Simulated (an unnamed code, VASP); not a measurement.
# Mg33O31: PBEsol and HSE06

The system is a supercell of composition Mg33O31 with a charge of −1 per cell. A run at the HSE06 level (64 atoms, 1×1×1 shifted k mesh) needed 30 s in the unnamed code, on one NVIDIA GB300 GPU and 8 threads of an Arm Neoverse V2.

Cell: 64 atoms, edges of 8.429 Å, angles of 90°, 9.36 Å³ per atom. Single point with forces, populations and analysis of states, run with the unnamed code. Settings: plane waves to 420 eV with PAW; a 1×1×1 shifted k mesh; spin-polarised; symmetry off. HSE06 took 30 s on one NVIDIA GB300 GPU and 8 threads of an Arm Neoverse V2. Result: gap 1.79 eV, largest force 0.188 eV/Å, net moment 3.00 μB.

Cell: 64 atoms, edges of 8.429 Å, angles of 90°, 9.36 Å³ per atom. Its atoms' positions may differ from those above. Single point with forces, stress, populations and fields on a grid, run with VASP 6.6.1. Settings: plane waves to 520 eV with PAW (Mg, O); a 1×1×1 shifted k mesh; spin-polarised; symmetry off; total moment held; PBEsol. Result: largest force 0.080 eV/Å, net moment 1.00 μB.

The HSE06 run was launched with `dft run in.yaml --threads 8 --pin off --max-ram 118750MiB --runs-dir r --events-out ev --progress --plain --backend cuda --devices 0,`.

Each time is the wall time of a single run on a shared host, where other jobs can slow it. Other jobs may have used the GPU too. The unnamed code was a development build of December 2026, and later builds may differ in speed. With spin, its times can include a search for a lower state. Gaps lie between the cell's highest filled and lowest empty level on the k mesh. The 1×1×1 mesh is coarse, and a denser one would cost more. Results belong to these settings; their convergence is not shown here.
